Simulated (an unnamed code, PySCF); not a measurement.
# C6H9Al: results and run times by method

C6H9Al (SMILES C#CC1C[CH2][AlH][CH2]1) has 16 atoms, and is taken here as neutral and with spin multiplicity 1. A TDDFT calculation at the PBE0/def2-SVPD level (216 basis functions) finished in 49 s in PySCF, on 1 thread of an Intel Xeon Platinum 8259CL (Cascade Lake).

Neighbour distances: Al–C 2.00 Å, C–C 1.20 to 1.55 Å, Al–H 1.54 Å, C–H 1.05 to 1.10 Å. TDDFT calculations with polarisability, run with PySCF 2.14.0 (with in-house routines). Settings: density fitting.

| Method | Basis | Lowest singlet excitation (eV) | HOMO–LUMO gap (eV) | Wall time | Hardware | Notes |
| --- | --- | --- | --- | --- | --- | --- |
| B97-D | pcSseg-1 (171 functions) | 4.85 | 4.81 | 23 s | 1 thread, Arm Neoverse V1 | 6 singlets and 2 triplets; continuum solvent, benzene |
| PBE0 | def2-SVPD (216 functions) | 5.23 | 6.59 | 49 s | 1 thread, Intel Xeon Platinum 8259CL (Cascade Lake) | 6 singlets and 2 triplets; also fields on a grid |

No cost ratio is given, since the runs differ in hardware and settings.

Neighbour distances: Al–C 2.00 Å, C–C 1.20 to 1.55 Å, Al–H 1.54 Å, C–H 1.05 to 1.10 Å. Single point, computed with the unnamed code. Settings: def2-SVP (147 functions); no search from other starts. r²SCAN-D4 result: energy −475.97517 hartree.

The r²SCAN-D4/def2-SVP run was launched with `dft run input.yaml --threads 4 --pin off --max-ram 7830MiB --events-out events.jsonl --progress --plain --runs-dir runs`.

Times are wall-clock times, each measured once on a shared host, where other jobs can slow it. The unnamed code was a development build of December 2026. The results hold for the settings shown, and need not be converged.
